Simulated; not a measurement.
# CH6AlF2N: results and run times by method

CH6AlF2N has 11 atoms, and is taken here as neutral and with spin multiplicity 1. A run at the CCSD(T)/def2-TZVPP level (250 basis functions) needed 19 s, on 8 threads of an Intel Xeon 6975P-C (Granite Rapids).

Neighbour distances include: Al–F 1.65 Å, Al–N 1.87 Å, Al–C 2.12 Å, Al–H 1.77 Å. The geometry comes from a search for a transition state. Single points, run with an electronic-structure code. Each run used 8 threads of an Intel Xeon 6975P-C (Granite Rapids).

| Method | Basis | Energy (hartree) | Correlation energy (hartree) | HOMO–LUMO gap (eV) | Wall time | Notes |
| --- | --- | --- | --- | --- | --- | --- |
| LDA | def2-TZVPP (250 functions) | −535.72194 | – | – | 0.45 s |  |
| PBE-D4 | def2-TZVPP (250 functions) | −538.43866 | – | – | 0.60 s |  |
| B97M-V | def2-TZVPP (250 functions) | −538.74533 | – | – | 1.9 s |  |
| r²SCAN-D4 | def2-TZVPP (250 functions) | −538.72952 | – | – | 1.1 s |  |
| HF | STO-3G (35 functions) | −529.75949 | – | – | 0.10 s |  |
| B3LYP-D4 | def2-TZVPP (250 functions) | −538.92719 | – | – | 0.80 s |  |
| PBE0-D4 | def2-TZVPP (250 functions) | −538.47011 | – | 8.17 | 0.80 s |  |
| ωB97M-V | def2-TZVPP (250 functions) | −538.76877 | – | – | 1.9 s |  |
| B2PLYP | def2-TZVPP (250 functions) | −538.58385 | – | – | 1.5 s | 9 frozen orbitals |
| MP2 | def2-QZVPP (478 functions) | −538.00937 | −1.09865 | – | 6.0 s | 9 frozen orbitals |
| RPA@PBE | def2-TZVPP (250 functions) | −538.41220 | −1.58260 | – | 1.5 s | 9 frozen orbitals |
| CCSD(T) | def2-TZVPP (250 functions) | −537.95972 | −1.07171 | – | 19 s | 9 frozen orbitals |

On like hardware and at like settings, B2PLYP/def2-TZVPP took about 0.77 times as long as B97M-V/def2-TZVPP, RPA@PBE/def2-TZVPP about 0.77 times and CCSD(T)/def2-TZVPP about 9.7 times. A ratio under one can come from fewer iterations or a quieter host. No ratio to B97M-V/def2-TZVPP is drawn for B3LYP-D4/def2-TZVPP, PBE0-D4/def2-TZVPP or MP2/def2-QZVPP, because of different settings or a very short run.

The CCSD(T)/def2-TZVPP run was launched with `dft run in.yaml --threads 8 --pin off --events-out ev --progress --plain --max-ram 19148MiB`.

Times are wall-clock times, each measured once on a host shared with other jobs, which makes it rough. The times of the program are those of a development build of December 2026. Unless noted, its times include a search for a lower state from other starts. Results belong to these settings; their convergence is not shown here.
